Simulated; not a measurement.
# How long does CCSD(T) take for MgSiH3O?

MgSiH3O (SMILES [MgH][O][SiH2+]) has 6 atoms, and is taken here with a charge of +1 and with spin multiplicity 1. A run at the CCSD(T)/def2-TZVPP level (147 basis functions) took 30 s, on 2 threads of an Arm Neoverse N1.

Neighbour distances: Si–O 1.54 Å, Mg–O 1.90 Å, Si–H 1.47 Å, Mg–H 1.66 Å. Single points, run with an electronic-structure code. Settings: def2-TZVPP (147 functions). Each one ran with 2 threads of an Arm Neoverse N1.

| Method | Energy (hartree) | Correlation energy (hartree) | HOMO–LUMO gap (eV) | Wall time | Notes |
| --- | --- | --- | --- | --- | --- |
| PBE-D4 | −566.06609 | – | – | 2.2 s |  |
| r²SCAN-D4 | −566.33271 | – | – | 4.5 s |  |
| B3LYP-D4 | −566.47839 | – | – | 2.7 s |  |
| PBE0-D4 | −566.11248 | – | 4.25 | 2.6 s |  |
| ωB97M-V | −566.36881 | – | – | 11 s |  |
| CCSD(T) | −565.59411 | −0.57744 | – | 30 s | 7 frozen orbitals |

At the same numerical settings on the same kind of machine, r²SCAN-D4 took about 2.0 times as long as PBE-D4, ωB97M-V about 4.8 times and CCSD(T) about 13 times.

The CCSD(T) run was launched with `dft run in.yaml --threads 2 --pin off --events-out ev --progress --plain --max-ram 4352MiB`.

Each time is the wall time of a single run on a host shared with other jobs, which makes it rough. The times of the program are those of a development build of December 2026. Unless noted, its times include a search for a lower state from other starts. Results belong to these settings; their convergence is not shown here.
